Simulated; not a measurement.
CH6OSSi at 2 levels of theory: results, times and hardware

CH6OSSi (SMILES C[SiH](O)S) has 10 atoms, and is taken here as neutral and with spin multiplicity 3, which need not be its ground state. A run at the PBE0/def2-TZVPD level (220 basis functions) took 11 s, on 2 threads of an Intel Xeon 6975P-C (Granite Rapids).

Neighbour distances include: Si–S 2.16 Å, Si–O 1.67 Å, Si–C 1.86 Å, S–H 1.35 Å. Single point, computed with an electronic-structure code. Settings: def2-TZVPD (220 functions); unrestricted. PBE0 took 11 s on 2 threads of an Intel Xeon 6975P-C (Granite Rapids). Result: energy −804.19496 hartree.

Another geometry was used too. Neighbour distances include: Si–S 2.17 Å, Si–O 1.62 Å, Si–C 1.89 Å, S–H 1.32 Å. Single point, run with an electronic-structure code. Settings: def2-SVP (94 functions); unrestricted; no search from other starts. r²SCAN-D4 took 1.8 s on 2 threads of an Intel Xeon 6975P-C (Granite Rapids). Result: energy −804.05821 hartree.

The PBE0/def2-TZVPD run was launched with:
    dft run input.yaml --threads 2 --pin off --max-ram 4350MiB --events-out events.jsonl --progress --plain --runs-dir runs

Each time is the wall time of a single run on a shared host, where other jobs can slow it. The times of the program are those of a development build of December 2026. Unless noted, its times include a search for a lower state from other starts. Results belong to these settings; their convergence is not shown here.
